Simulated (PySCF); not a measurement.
# C5H6ClNS: results and run times by method

C5H6ClNS (SMILES CSc1c[nH]c(Cl)c1) has 14 atoms, and is taken here as neutral and with spin multiplicity 1. An NMR calculation at the B97-2/pcSseg-1 level (180 basis functions) needed 23 s in PySCF, on 1 thread of an Arm Neoverse V1.

Neighbour distances include: C–Cl 1.71 Å, C–S 1.76 to 1.82 Å, C–N 1.36 Å, C–C 1.37 to 1.41 Å. NMR calculation, computed with PySCF 2.14.0 (with in-house routines). Settings: pcSseg-1 (180 functions); density fitting; continuum solvent, tetrahydrofuran. B97-2 took 23 s on 1 thread of an Arm Neoverse V1. Result: mean C shielding 90.9 ppm, mean H shielding 27.05 ppm, HOMO–LUMO gap 6.08 eV.

Another geometry was used too. Neighbour distances include: C–Cl 1.71 Å, C–S 1.75 to 1.81 Å, C–N 1.36 to 1.37 Å, C–C 1.37 to 1.42 Å. Single point, run with PySCF 2.14.0 (with in-house routines). Settings: def2-SVP (150 functions); density fitting; continuum solvent, methanol. OLYP took 7.7 s on 1 thread of an Arm Neoverse V1. Result: energy −1106.77273 hartree, HOMO–LUMO gap 4.48 eV, dipole 1.25 D.

Each time is the wall time of a single run on a host shared with other jobs, which makes it rough. The results hold for the settings shown, and need not be converged.
